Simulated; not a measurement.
# NSO at 2 levels of theory: results, times and hardware

NSO (SMILES O=N[S-]) has 3 atoms, and is taken here with a charge of −1 and with spin multiplicity 3, which need not be its ground state. A run at the CCSD(T)/def2-TZVPPD level (128 basis functions) needed 11 s, on 2 threads of an Arm Neoverse V2. Every run below took under a minute.

Neighbour distances: N–S 1.67 Å, N–O 1.26 Å. Single point, run with an electronic-structure code. Settings: def2-TZVPPD (128 functions); unrestricted. CCSD(T) (7 frozen orbitals) took 11 s on 2 threads of an Arm Neoverse V2. Result: energy −527.46945 hartree, correlation energy −0.63176 hartree.

Another geometry was used too. Neighbour distances: N–S 1.63 Å, N–O 1.25 Å. Single point, run with an electronic-structure code. Settings: def2-SVPD (70 functions); unrestricted; no search from other starts. r²SCAN-D4 took 1.1 s on 2 threads of an Arm Neoverse V2. Result: energy −527.80545 hartree.

The CCSD(T)/def2-TZVPPD run was launched with `dft run input.yaml --threads 2 --pin off --max-ram 4350MiB --events-out events.jsonl --progress --plain --runs-dir runs`.

Times are wall-clock times, each measured once on a host shared with other jobs, which makes it rough. The times of the program are those of a development build of December 2026. Unless noted, its times include a search for a lower state from other starts. Results belong to these settings; their convergence is not shown here.
